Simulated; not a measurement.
# CH5InO2 at 2 levels of theory: results, times and hardware

CH5InO2 has 9 atoms, and is taken here with a charge of +1 and with spin multiplicity 2. A run at the PBE0-DH/x2c-TZVPPall level (223 basis functions) took 45 s, on 4 threads of an Arm Neoverse V1.

Neighbour distances include: In–O 2.02 Å, In–C 2.16 Å, C–O 1.40 Å, In–H 1.71 Å. Single points, run with an electronic-structure code. Each run used 4 threads of an Arm Neoverse V1.

| Method | Basis | Energy (hartree) | Wall time | Notes |
| --- | --- | --- | --- | --- |
| B3LYP-D3(BJ)-ATM | def2-SVPD (138 functions) | −381.28288 | 9.0 s | restricted open-shell; core potential; also forces |
| PBE0-DH | x2c-TZVPPall (223 functions) | −6071.71700 | 45 s | 21 frozen orbitals; unrestricted |

No ratio is drawn from the two times, since the runs differ in settings.

The PBE0-DH/x2c-TZVPPall run was launched with `dft run in.yaml --threads 4 --pin off --events-out ev --progress --plain --max-ram 10444MiB`.

Each time is the wall time of a single run on a shared host, where other jobs can slow it. The times of the program are those of a development build of December 2026. Unless noted, its times include a search for a lower state from other starts. Results belong to these settings; their convergence is not shown here.
